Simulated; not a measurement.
# The cost of calculations on CH2LiSe

CH2LiSe has 5 atoms, and is taken here as neutral and with spin multiplicity 2. A run at the CCSD(T)/def2-TZVPP level (126 basis functions) took 55 s, on 2 threads of an Arm Neoverse V2. Every run below took under a minute.

Neighbour distances include: C–Se 1.94 Å, Li–Se 2.49 Å, Li–C 1.89 Å, Se–H 1.48 Å. Single points, computed with an electronic-structure code. Settings: def2-TZVPP (126 functions); unrestricted. Each one ran with 2 threads of an Arm Neoverse V2.

| Method | Energy (hartree) | Correlation energy (hartree) | Wall time | Notes |
| --- | --- | --- | --- | --- |
| PBE-D4 | −2447.88483 | – | 2.1 s |  |
| r²SCAN-D4 | −2448.28268 | – | 6.0 s |  |
| B3LYP-D4 | −2448.37080 | – | 3.3 s |  |
| PBE0-D4 | −2447.96916 | – | 3.1 s |  |
| ωB97M-V | −2448.15164 | – | 12 s |  |
| CCSD(T) | −2446.77859 | −0.50552 | 55 s | 10 frozen orbitals |

No ratio to PBE-D4 is drawn for the higher levels, because of different settings or searches for a lower state.

The CCSD(T) run was launched with `dft run in.yaml --threads 2 --pin off --events-out ev --progress --plain --max-ram 4352MiB`.

Each time is the wall time of a single run on a shared host, where other jobs can slow it. The program was a development build of December 2026, and later builds may differ in speed. Unless noted, its times include a search for a lower state from other starts. The results hold for the settings shown, and need not be converged.
